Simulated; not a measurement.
# How long does CCSD(T) take for SnSi2H3OBr?

SnSi2H3OBr has 8 atoms, and is taken here as neutral and with spin multiplicity 1. A run at the CCSD(T)/def2-SVP level (123 basis functions) took 23 s, on 2 threads of an Intel Xeon Platinum 8259CL (Cascade Lake). Every run below took under a minute.

Neighbour distances include: Sn–Br 2.97 Å, Sn–Si 2.62 to 2.73 Å, Si–Br 2.39 Å, Si–Si 2.66 Å. Single points, run with an electronic-structure code. Settings: core potential. Each one ran with 2 threads of an Intel Xeon Platinum 8259CL (Cascade Lake).
- PBE0 (def2-SVPD, 168 functions; also forces): 10 s; energy −3443.42677 hartree, HOMO–LUMO gap 4.00 eV, dipole 2.06 D
- MP2 (def2-TZVPP, 255 functions; 24 frozen orbitals): 14 s; energy −3441.46921 hartree, correlation energy −1.05608 hartree
- CCSD(T) (def2-SVP, 123 functions; 24 frozen orbitals): 23 s; energy −3440.53464 hartree, correlation energy −0.75424 hartree

No ratio to PBE0/def2-SVPD is drawn for MP2/def2-TZVPP or CCSD(T)/def2-SVP, since the runs differ in settings.

The CCSD(T)/def2-SVP run was launched with `dft run input.yaml --threads 2 --pin off --max-ram 4350MiB --events-out events.jsonl --progress --plain --runs-dir runs`.

Times are wall-clock times, each measured once on a shared host, where other jobs can slow it. The program was a development build of December 2026, and later builds may differ in speed. Unless noted, its times include a search for a lower state from other starts. The results hold for the settings shown, and need not be converged.
